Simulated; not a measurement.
# C4H8OS3 at 3 levels of theory: results, times and hardware

C4H8OS3 (SMILES CS(=O)C1SCCS1) has 16 atoms, and is taken here as neutral and with spin multiplicity 1. A run at the CCSD(T)/def2-SVP level (164 basis functions) took 65 s, on 4 threads of an Arm Neoverse V1.

Neighbour distances: S–O 1.51 Å, C–S 1.80 to 1.91 Å, C–C 1.52 Å, C–H 1.10 Å. Single points, computed with an electronic-structure code. Hardware for each run: 4 threads of an Arm Neoverse V1.

| Method | Basis | Energy (hartree) | Correlation energy (hartree) | Wall time | Notes |
| --- | --- | --- | --- | --- | --- |
| MP2 | def2-TZVPP (393 functions) | −1425.11480 | −1.46270 | 23 s | 20 frozen orbitals |
| CCSD(T) | def2-SVP (164 functions) | −1424.21026 | −1.27081 | 65 s | 20 frozen orbitals |

No cost ratio is given, since the runs differ in settings.

Another geometry was used too. Neighbour distances: S–O 1.45 Å, C–S 1.79 to 1.90 Å, C–C 1.51 Å, C–H 1.08 to 1.09 Å. Single point, computed with an electronic-structure code. Settings: def2-SVP (164 functions); no search from other starts. r²SCAN-D4 took 2.8 s on 4 threads of an Arm Neoverse V1. Result: energy −1426.22983 hartree.

The CCSD(T)/def2-SVP run was launched with `dft run input.yaml --threads 4 --pin off --max-ram 7830MiB --events-out events.jsonl --progress --plain --runs-dir runs`.

Each time is the wall time of a single run on a host shared with other jobs, which makes it rough. The program was a development build of December 2026, and later builds may differ in speed. Unless noted, its times include a search for a lower state from other starts. Results belong to these settings; their convergence is not shown here.
